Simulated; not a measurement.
# Timings for C4H16Cl2N4Ni: PBE, RPA@PBE and more

C4H16Cl2N4Ni has 27 atoms, and is taken here as neutral and with spin multiplicity 3, which need not be its ground state. A run at the RPA@PBE/def2-TZVP level (463 basis functions) finished in 13 s, on one NVIDIA H100 GPU and 2 threads of an AMD EPYC 7R13 (Zen 3), building on an earlier run. Every run below took under a minute.

Neighbour distances include: Ni–Cl 2.40 Å, Ni–N 2.08 to 2.18 Å, C–N 1.46 to 1.47 Å, C–C 1.53 Å. Single points, run with an electronic-structure code. Settings: unrestricted; no search from other starts. Each run used one NVIDIA H100 GPU and 2 threads of an AMD EPYC 7R13 (Zen 3).

| Method | Basis | Energy (hartree) | Correlation energy (hartree) | Dipole (D) | Wall time | Notes |
| --- | --- | --- | --- | --- | --- | --- |
| PBE-D4 | def2-TZVP (463 functions) | −2809.07303 | – | 9.57 | 9.0 s | density fitting; started from an earlier run; also forces |
| r²SCAN-D4 | def2-TZVP (463 functions) | −2809.88011 | – | – | 8.6 s | density fitting; started from an earlier run |
| HF | STO-3G (92 functions) | −2773.35472 | – | – | 10 s |  |
| PBE0-D4 | def2-TZVP (463 functions) | −2809.19079 | – | – | 9.5 s | density fitting; started from an earlier run |
| MP2 | def2-TZVP (463 functions) | −2807.26984 | −2.47632 | – | 13 s | 23 frozen orbitals; started from an earlier run |
| RPA@PBE | def2-TZVP (463 functions) | −2808.49255 | −3.94398 | – | 13 s | 23 frozen orbitals; started from an earlier run |

No ratio to PBE-D4/def2-TZVP is drawn for the higher levels, since the runs differ in settings. ⟨S²⟩ of the unrestricted determinant reaches 3.00, against 2.00 for a pure spin state.

The RPA@PBE/def2-TZVP run was launched with `dft run in.yaml --threads 2 --pin off --events-out ev --progress --plain --max-ram 32768MiB --backend cuda --devices 0, --max-vram 18GiB`.

Times are wall-clock times, each measured once on a host shared with other jobs, which makes it rough. Other jobs may have used the GPU too. The program was a development build of December 2026, and later builds may differ in speed. Results belong to these settings; their convergence is not shown here.
